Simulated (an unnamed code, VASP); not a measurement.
# Cs3RbSe2: results and run times by method

The system is a crystal of composition Cs3RbSe2. A relaxation of cell and atoms at the r²SCAN+rVV10 level (6 atoms, 6×6×4 k mesh) took 85 min in VASP, with 1 MPI rank on an AMD EPYC (Zen 5).

Starting cell: 6 atoms, space group P-3m1, edges of 5.884, 5.884 and 7.780 Å, angles of 90°, 90° and 120°, 38.87 Å³ per atom. Relaxation of cell and atoms, computed with VASP 6.6.1. Settings: plane waves to 550 eV with PAW (Cs_sv, Rb_sv, Se); a 6×6×4 k mesh; no spin polarisation. r²SCAN+rVV10 took 85 min with 1 MPI rank on an AMD EPYC (Zen 5). Result: relaxed volume 39.48 Å³/atom, gap 2.36 eV.

The time of r²SCAN+rVV10 includes a first relaxation with PBE, which took 18 min.

Starting cell: 6 atoms, space group P-3m1, edges of 5.783, 5.783 and 9.415 Å, angles of 90°, 90° and 120°, 45.44 Å³ per atom. Relaxation of cell and atoms, computed with the unnamed code. Further output: fields on a grid. Settings: plane waves to 420 eV with PAW; a 6×6×2 k mesh; no spin polarisation. PBEsol result: relaxed volume 38.87 Å³/atom, gap 1.77 eV.

Each step of the r²SCAN+rVV10 run was launched with `mpirun -np 1 vasp_std > vasp.out`.

Each time is the wall time of a single run on a host shared with other jobs, which makes it rough. Gaps are read on the k mesh, which can miss the band edges. Results belong to these settings; their convergence is not shown here.
